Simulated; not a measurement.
# MgSi31 at 4 levels of theory: results, times and hardware

The system is a supercell of composition MgSi31 with a charge of −1 per cell. A run at the HSE06 level (32 atoms, 1×1×1 shifted k mesh) needed 34 s, on one NVIDIA H100 GPU and 2 threads of an AMD EPYC 7R13 (Zen 3), building on an earlier run. Every run below took under a minute.

Cell: 32 atoms, edges of 9.474 Å, angles of 109.5°, 20.46 Å³ per atom. Single points with forces, run with an electronic-structure code. Settings: a 1×1×1 shifted k mesh; spin-polarised; total moment held. Each one ran with one NVIDIA H100 GPU and 2 threads of an AMD EPYC 7R13 (Zen 3).
- LDA (plane waves to 420 eV with PAW (an earlier set)): 7.0 s; gap 0.08 eV, largest force 0.043 eV/Å, net moment 1.00 μB
- PBE (plane waves to 550 eV with PAW (an earlier set)): 5.5 s; gap 0.14 eV, largest force 0.010 eV/Å, net moment 1.00 μB
- r²SCAN (plane waves to 500 eV with PAW (an earlier set)): 8.3 s; gap 0.29 eV, largest force 0.076 eV/Å, net moment 1.00 μB
- HSE06 (plane waves to 420 eV with PAW (an earlier set); started from an earlier run; also populations, field gradients and analysis of states): 34 s; largest force 0.132 eV/Å

No ratio to PBE is drawn for r²SCAN or HSE06, since the runs differ in settings. At one k point in this cell, the results of HSE06 may be off.

Each time is the wall time of a single run on a shared host, where other jobs can slow it. Other jobs may have used the GPU too. The times of the program are those of a development build of December 2026. With spin, its times can include a search for a lower state. Gaps lie between the cell's highest filled and lowest empty level on the k mesh. The 1×1×1 mesh is coarse, and a denser one would cost more. Results belong to these settings; their convergence is not shown here.
